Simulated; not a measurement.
# What PBE and r²SCAN cost for CaAl2F8

The system is a periodic cell of composition CaAl2F8. A run at the r²SCAN level (22 atoms, 4×4×3 k mesh) took 87 s, on 1 thread of an Arm Neoverse V1. Every run below took under five minutes.

Cell: 22 atoms, space group C2/c, edges of 6.501, 6.501 and 7.549 Å, angles of 91.1°, 91.1° and 117.6°, 12.84 Å³ per atom. Single points with forces, stress, populations and field gradients, computed with an electronic-structure code. Settings: a 4×4×3 k mesh; no spin polarisation. Each run used 1 thread of an Arm Neoverse V1.
- PBE (plane waves to 420 eV with PAW): 44 s; gap 7.24 eV, pressure 0.2 GPa, largest force 0.105 eV/Å
- r²SCAN (plane waves to 500 eV with PAW): 87 s; gap 8.13 eV, pressure −4.2 GPa, largest force 0.385 eV/Å

No ratio is drawn from the two times, since the runs differ in settings.

The r²SCAN run was launched with `dft run input.yaml --threads 1 --pin off --max-ram 2560MiB --backend cpu --events-out ev --progress --plain --runs-dir out`.

Times are wall-clock times, each measured once on a host shared with other jobs, which makes it rough. The program was a development build of December 2026, and later builds may differ in speed. Gaps are read on the k mesh, which can miss the band edges. The results hold for the settings shown, and need not be converged.
